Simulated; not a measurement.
# C5H8BN: results and run times by method

C5H8BN (SMILES CC1=C(N)BC=C1) has 15 atoms, and is taken here as neutral and with spin multiplicity 1. A run at the r²SCAN-D4/def2-SVP level (138 basis functions) needed 1.3 s, on 2 threads of an Intel Xeon 6975P-C (Granite Rapids). Every run below took under ten seconds.

Neighbour distances include: C–N 1.38 Å, C–C 1.35 to 1.50 Å, B–C 1.54 to 1.60 Å, N–H 1.01 Å. Single points, computed with an electronic-structure code. Each run used 2 threads of an Intel Xeon 6975P-C (Granite Rapids).

| Method | Basis | Energy (hartree) | HOMO–LUMO gap (eV) | Wall time | Notes |
| --- | --- | --- | --- | --- | --- |
| r²SCAN-D4 | def2-SVP (138 functions) | −274.52477 | 1.04 | 1.3 s | no search from other starts |
| HF | STO-3G (43 functions) | −269.71907 | – | 0.18 s |  |

No cost ratio is given, since the runs differ in settings.

The r²SCAN-D4/def2-SVP run was launched with `dft run input.yaml --threads 2 --pin off --max-ram 5220MiB --events-out events.jsonl --progress --plain --runs-dir runs`.

Each time is the wall time of a single run on a shared host, where other jobs can slow it. The times of the program are those of a development build of December 2026. Unless noted, its times include a search for a lower state from other starts. The results hold for the settings shown, and need not be converged.
